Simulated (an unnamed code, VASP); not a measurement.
# The cost of calculations on LuHO2

The system is a periodic cell of composition LuHO2. A run at the r²SCAN level (32 atoms, 2×2×2 k mesh) took 64 min in VASP, with 1 MPI rank on an AMD EPYC (Zen 5).

Starting cell: 32 atoms, space group P1, edges of 7.251, 7.251 and 8.368 Å, angles of 112.5°, 112.5° and 96.7°, 11.16 Å³ per atom. Relaxation of the atoms, computed with the unnamed code. Settings: plane waves to 420 eV with PAW; a 2×2×2 shifted k mesh; no spin polarisation; PBE. Result: gap 5.23 eV.

Another cell: 32 atoms, space group P1, edges of 6.800, 9.593 and 5.378 Å, angles of 90°, 10.96 Å³ per atom. Single point with forces and stress, computed with VASP 6.6.1. Settings: plane waves to 580 eV with PAW (H, Lu, O); a 2×2×2 k mesh; no spin polarisation. r²SCAN took 64 min with 1 MPI rank on an AMD EPYC (Zen 5). Result: gap 4.83 eV, pressure 1.1 GPa, largest force 1.255 eV/Å.

The forces show that the atoms are well away from equilibrium. The time of r²SCAN includes a first step with PBE, which took 23 min.

Each step of the r²SCAN run was launched with `mpirun -np 1 vasp_std > vasp.out`.

Each time is the wall time of a single run on a shared host, where other jobs can slow it. The unnamed code was a development build of December 2026. Gaps are read on the k mesh, which can miss the band edges. The results hold for the settings shown, and need not be converged.
